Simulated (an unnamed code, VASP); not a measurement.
# What PBEsol and HSE06 cost for ZnGa3P3S

The system is an interface cell of composition ZnGa3P3S. A run at the HSE06 level (8 atoms, 4×3×2 k mesh) finished in 21 min in VASP, with 4 MPI ranks on an AMD EPYC 9R14 (Zen 4).

Cell: 8 atoms, edges of 3.787, 5.356 and 7.746 Å, angles of 90°. Single points with forces, stress and fields on a grid, run with VASP 6.6.1. Settings: plane waves to 400 eV with PAW (Ga_d, P, S, Zn); no spin polarisation.

| Method | k mesh | Gap (eV) | Largest force (eV/Å) | Wall time | Hardware |
| --- | --- | --- | --- | --- | --- |
| PBEsol | 6×4×3 | 1.16 | 0.023 | 1.8 min | 1 MPI rank, AMD EPYC (Zen 5) |
| HSE06 | 4×3×2 | 2.19 | 0.222 | 21 min | 4 MPI ranks, AMD EPYC 9R14 (Zen 4) |

No ratio is drawn from the two times, since the runs differ in hardware and settings. The time of HSE06 includes a first step with PBE, which took 16 s.

The cell is the same as above. Single point with forces, populations and analysis of states, run with the unnamed code. Settings: plane waves to 420 eV with PAW; a 4×3×2 k mesh; no spin polarisation. HSE06 result: gap 2.20 eV, largest force 0.206 eV/Å.

Each step of the HSE06 (VASP) run was launched with `mpirun -np 4 vasp_std > vasp.out`.

Times are wall-clock times, each measured once on a shared host, where other jobs can slow it. Gaps lie between the cell's highest filled and lowest empty level on the k mesh. Results belong to these settings; their convergence is not shown here.
